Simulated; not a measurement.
# Ti3Pb2O2: results and run times by method

The system is a crystal of composition Ti3Pb2O2. A run at the r²SCAN level (7 atoms, 6×6×6 k mesh) needed 12 s, on 1 thread of an AMD EPYC 9R45 (Zen 5).

Cell: 7 atoms, space group R-3m, edges of 5.916 Å, angles of 60°, 20.92 Å³ per atom. Single points with forces and stress, computed with an electronic-structure code. Settings: a 6×6×6 k mesh; no spin polarisation. Each run used 1 thread of an AMD EPYC 9R45 (Zen 5).

| Method | Basis | Gap (eV) | Pressure (GPa) | Largest force (eV/Å) | Wall time |
| --- | --- | --- | --- | --- | --- |
| PBE | PAW, 420 eV | none | 0.1 | 0.018 | 5.0 s |
| r²SCAN | PAW, 500 eV | none | −1.9 | 0.280 | 12 s |

No cost ratio is given, since the runs differ in settings.

The r²SCAN run was launched with `dft run input.yaml --threads 1 --pin off --max-ram 2560MiB --backend cpu --events-out ev --progress --plain --runs-dir out`.

Times are wall-clock times, each measured once on a host shared with other jobs, which makes it rough. The times of the program are those of a development build of December 2026. Results belong to these settings; their convergence is not shown here.
